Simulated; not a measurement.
C5H11N: results and run times by method

C5H11N (SMILES CC1CC(N)C1) has 17 atoms, and is taken here as neutral and with spin multiplicity 1. A run at the CCSD(T)/def2-SVP level (139 basis functions) finished in 12 s, on 2 threads of an Intel Xeon 6975P-C (Granite Rapids).

Neighbour distances: C–N 1.45 Å, C–C 1.52 to 1.56 Å, N–H 1.02 Å, C–H 1.10 Å. Single points, run with an electronic-structure code. Hardware for each run: 2 threads of an Intel Xeon 6975P-C (Granite Rapids).

Method   Basis                       Energy (hartree)  Correlation energy (hartree)  Wall time  Notes
MP2      def2-TZVPP (340 functions)  −251.33225        −1.07678                      8.1 s      6 frozen orbitals
CCSD(T)  def2-SVP (139 functions)    −250.96066        −0.98002                      12 s       6 frozen orbitals

No ratio is drawn from the two times, since the runs differ in settings.

Another geometry was used too. Neighbour distances: C–N 1.44 Å, C–C 1.52 to 1.55 Å, N–H 1.01 to 1.02 Å, C–H 1.09 Å. Single point, run with an electronic-structure code. Settings: def2-SVP (139 functions); no search from other starts. r²SCAN-D4 took 1.4 s on 2 threads of an Intel Xeon 6975P-C (Granite Rapids). Result: energy −251.53571 hartree, HOMO–LUMO gap 6.72 eV.

The CCSD(T)/def2-SVP run was launched with:
    dft run input.yaml --threads 2 --pin off --max-ram 5220MiB --events-out events.jsonl --progress --plain --runs-dir runs

Each time is the wall time of a single run on a shared host, where other jobs can slow it. The program was a development build of December 2026, and later builds may differ in speed. Unless noted, its times include a search for a lower state from other starts. Results belong to these settings; their convergence is not shown here.
